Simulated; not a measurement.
# Timings for C4H6BN: r²SCAN, CCSD(T) and more

C4H6BN (SMILES NC1=CBC=C1) has 12 atoms, and is taken here as neutral and with spin multiplicity 1. A run at the CCSD(T)/def2-SVP level (114 basis functions) finished in 14 s, on 2 threads of an Intel Xeon at 2.7 GHz. Every run below took under a minute.

Neighbour distances include: C–N 1.35 Å, C–C 1.34 to 1.52 Å, B–C 1.52 to 1.62 Å, N–H 1.01 Å. Single points, run with an electronic-structure code. Each one ran with 2 threads of an Intel Xeon at 2.7 GHz.
- MP2 (def2-TZVPP, 270 functions; 6 frozen orbitals): 8.4 s; energy −235.07315 hartree, correlation energy −0.92950 hartree
- CCSD(T) (def2-SVP, 114 functions; 6 frozen orbitals): 14 s; energy −234.72749 hartree, correlation energy −0.84327 hartree

No ratio is drawn from the two times, since the runs differ in settings.

Another geometry was used too. Neighbour distances include: C–N 1.35 Å, C–C 1.33 to 1.49 Å, B–C 1.52 to 1.60 Å, N–H 1.00 Å. Single point, run with an electronic-structure code. Settings: def2-SVP (114 functions); no search from other starts. r²SCAN-D4 took 1.8 s on 2 threads of an Intel Xeon at 2.7 GHz. Result: energy −235.27478 hartree, HOMO–LUMO gap 1.99 eV.

The CCSD(T)/def2-SVP run was launched with `dft run input.yaml --threads 2 --pin off --max-ram 5220MiB --events-out events.jsonl --progress --plain --runs-dir runs`.

Each time is the wall time of a single run on a host shared with other jobs, which makes it rough. The times of the program are those of a development build of December 2026. Unless noted, its times include a search for a lower state from other starts. The results hold for the settings shown, and need not be converged.
